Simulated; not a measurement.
# Timings for C2H5FSn: r²SCAN, CCSD(T) and more

C2H5FSn (SMILES FC[CH2][SnH]) has 9 atoms, and is taken here as neutral and with spin multiplicity 1. A run at the CCSD(T)/def2-SVP level (93 basis functions) needed 8.7 s, on 2 threads of an Arm Neoverse V2. Every run below took under ten seconds.

Neighbour distances include: Sn–C 2.22 Å, C–F 1.38 Å, C–C 1.50 Å, Sn–H 1.79 Å. Single points, run with an electronic-structure code. Settings: core potential. Each one ran with 2 threads of an Arm Neoverse V2.
- MP2 (def2-TZVPP, 213 functions; 7 frozen orbitals): 5.4 s; energy −392.38090 hartree, correlation energy −0.90807 hartree
- CCSD(T) (def2-SVP, 93 functions; 7 frozen orbitals): 8.7 s; energy −391.87487 hartree, correlation energy −0.62291 hartree

No cost ratio is given, since the runs differ in settings.

Another geometry was used too. Neighbour distances include: Sn–C 2.27 Å, C–F 1.39 Å, C–C 1.51 Å, Sn–H 1.81 Å. Single point, run with an electronic-structure code. Settings: def2-SVP (93 functions); no search from other starts; core potential. r²SCAN-D4 took 1.9 s on 2 threads of an Arm Neoverse V2. Result: energy −393.16364 hartree, HOMO–LUMO gap 2.21 eV.

The CCSD(T)/def2-SVP run was launched with `dft run input.yaml --threads 2 --pin off --max-ram 5220MiB --events-out events.jsonl --progress --plain --runs-dir runs`.

Times are wall-clock times, each measured once on a host shared with other jobs, which makes it rough. The program was a development build of December 2026, and later builds may differ in speed. Unless noted, its times include a search for a lower state from other starts. The results hold for the settings shown, and need not be converged.
